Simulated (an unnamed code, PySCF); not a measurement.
# C2HF2 at 6 levels of theory: results, times and hardware

C2HF2 (SMILES F[C+]=CF) has 5 atoms, and is taken here with a charge of +1 and with spin multiplicity 1. A run at the CCSD(T)/def2-TZVPP level (138 basis functions) took 27 s in the unnamed code, on 2 threads of an Arm Neoverse N1.

Neighbour distances at the start: C–F 1.22 to 1.29 Å, C–C 1.31 Å, C–H 1.13 Å. Geometry optimisations, run with the unnamed code. Settings: def2-TZVP (130 functions).
- PBE0-D4: 17 s on 1 thread of an Intel Xeon 6975P-C (Granite Rapids); energy −275.84160 hartree
- MP2: 46 s on 1 thread of an Arm Neoverse V2; energy −275.60506 hartree, correlation energy −0.76198 hartree

No ratio is drawn from the two times, since the runs differ in hardware.

Another geometry was used too. Neighbour distances: C–F 1.21 to 1.29 Å, C–C 1.30 Å, C–H 1.11 Å. Single point, computed with the unnamed code. Settings: def2-TZVPP (138 functions). CCSD(T) (4 frozen orbitals) took 27 s on 2 threads of an Arm Neoverse N1. Result: energy −275.65288 hartree, correlation energy −0.80987 hartree.

Another geometry was used too. Neighbour distances: C–F 1.21 to 1.28 Å, C–C 1.30 Å, C–H 1.12 Å. Single points, run with PySCF 2.14.0 (with in-house routines). Settings: density fitting. Each one ran with 1 thread of an Arm Neoverse N1.
- PBE-D3(BJ) (6-311++G(2d,2p), 118 functions): energy −275.81910 hartree, HOMO–LUMO gap 1.87 eV
- ωB97X-D3(BJ) (def2-TZVP, 130 functions): energy −276.15920 hartree, HOMO–LUMO gap 9.56 eV

Another geometry was used too. Neighbour distances: C–F 1.22 to 1.28 Å, C–C 1.27 Å, C–H 1.13 Å. Single point, computed with the unnamed code. Settings: def2-SVP (61 functions); no search from other starts. r²SCAN-D4 took 1.9 s on 2 threads of an Arm Neoverse N1. Result: energy −275.65645 hartree.

The CCSD(T)/def2-TZVPP run was launched with `dft run input.yaml --threads 2 --pin off --max-ram 4350MiB --events-out events.jsonl --progress --plain --runs-dir runs`.

Times are wall-clock times, each measured once on a host shared with other jobs, which makes it rough. The times of the unnamed code are those of a development build of December 2026. Unless noted, its times include a search for a lower state from other starts. Results belong to these settings; their convergence is not shown here.
